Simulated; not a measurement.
# What PBE and HSE06 cost for TlAlTe2

The system is a crystal of composition TlAlTe2. A run at the HSE06 level (4 atoms, 4×4×4 k mesh) finished in 57 s, on 4 threads of an Arm Neoverse N1.

Cell: 4 atoms, space group R-3m, edges of 8.460 Å, angles of 28.2°, 29.83 Å³ per atom. Single points, run with an electronic-structure code. Settings: no spin polarisation.
- PBE (plane waves to 420 eV with PAW; 6×6×6 mesh; also fields on a grid and optical spectra): 2.0 min on 4 threads of an Arm Neoverse V1; no gap
- r²SCAN (plane waves to 500 eV with PAW; 6×6×6 mesh; also fields on a grid and optical spectra): 3.1 min on 4 threads of an Arm Neoverse V1; no gap
- HSE06 (plane waves to 420 eV with PAW; 4×4×4 mesh; also forces and stress): 57 s on 4 threads of an Arm Neoverse N1; no gap, pressure −0.4 GPa, largest force 0.148 eV/Å

No ratio to PBE is drawn for r²SCAN or HSE06, since the runs differ in hardware or settings.

The HSE06 run was launched with `dft run input.yaml --threads 4 --pin off --max-ram 3686MiB --backend cpu --events-out ev --progress --plain --runs-dir out`.

Times are wall-clock times, each measured once on a shared host, where other jobs can slow it. The program was a development build of December 2026, and later builds may differ in speed. Results belong to these settings; their convergence is not shown here.
